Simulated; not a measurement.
# The cost of calculations on C5H5NO2

C5H5NO2 (SMILES OC(O)=C1C=CN=C1) has 13 atoms, and is taken here as neutral and with spin multiplicity 1. A run at the CCSD(T)/def2-SVP level (137 basis functions) needed 56 s, on 2 threads of an Arm Neoverse V1.

Neighbour distances include: C–O 1.32 to 1.34 Å, C–N 1.31 to 1.40 Å, C–C 1.37 to 1.45 Å, O–H 0.97 Å. Single points, run with an electronic-structure code. Each run used 2 threads of an Arm Neoverse V1.
- MP2 (def2-TZVPP, 318 functions; 8 frozen orbitals): 16 s; energy −397.98963 hartree, correlation energy −1.45193 hartree
- CCSD(T) (def2-SVP, 137 functions; 8 frozen orbitals): 56 s; energy −397.33129 hartree, correlation energy −1.25406 hartree

No ratio is drawn from the two times, since the runs differ in settings.

Another geometry was used too. Neighbour distances include: C–O 1.33 to 1.34 Å, C–N 1.29 to 1.39 Å, C–C 1.35 to 1.45 Å, O–H 0.97 Å. Single point, computed with an electronic-structure code. Settings: def2-SVP (137 functions); no search from other starts. r²SCAN-D4 took 3.3 s on 2 threads of an Arm Neoverse V1. Result: energy −398.19398 hartree, HOMO–LUMO gap 3.26 eV.

The CCSD(T)/def2-SVP run was launched with `dft run input.yaml --threads 2 --pin off --max-ram 5220MiB --events-out events.jsonl --progress --plain --runs-dir runs`.

Times are wall-clock times, each measured once on a shared host, where other jobs can slow it. The program was a development build of December 2026, and later builds may differ in speed. Unless noted, its times include a search for a lower state from other starts. Results belong to these settings; their convergence is not shown here.
